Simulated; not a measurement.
# How long does CCSD(T) take for C5H8Ge?

C5H8Ge (SMILES C#CC1C[CH]1[GeH3]) has 14 atoms, and is taken here as neutral and with spin multiplicity 1. A run at the CCSD(T)/def2-SVP level (142 basis functions) needed 17 s, on 2 threads of an Intel Xeon 6975P-C (Granite Rapids). Every run below took under a minute.

Neighbour distances: Ge–C 1.95 Å, C–C 1.21 to 1.53 Å, Ge–H 1.54 Å, C–H 1.07 to 1.10 Å. Single points, run with an electronic-structure code. Each run used 2 threads of an Intel Xeon 6975P-C (Granite Rapids).

| Method | Basis | Energy (hartree) | Correlation energy (hartree) | Wall time | Notes |
| --- | --- | --- | --- | --- | --- |
| MP2 | def2-TZVPP (315 functions) | −2270.39129 | −1.06613 | 8.4 s | 14 frozen orbitals |
| CCSD(T) | def2-SVP (142 functions) | −2269.83119 | −0.98039 | 17 s | 14 frozen orbitals |

No ratio is drawn from the two times, since the runs differ in settings.

Another geometry was used too. Neighbour distances: Ge–C 1.95 Å, C–C 1.20 to 1.51 Å, Ge–H 1.49 to 1.50 Å, C–H 1.05 to 1.09 Å. Single point, run with an electronic-structure code. Settings: def2-SVP (142 functions); no search from other starts. r²SCAN-D4 took 1.8 s on 2 threads of an Intel Xeon 6975P-C (Granite Rapids). Result: energy −2271.70194 hartree, HOMO–LUMO gap 6.63 eV.

The CCSD(T)/def2-SVP run was launched with `dft run input.yaml --threads 2 --pin off --max-ram 5220MiB --events-out events.jsonl --progress --plain --runs-dir runs`.

Each time is the wall time of a single run on a shared host, where other jobs can slow it. The times of the program are those of a development build of December 2026. Unless noted, its times include a search for a lower state from other starts. Results belong to these settings; their convergence is not shown here.
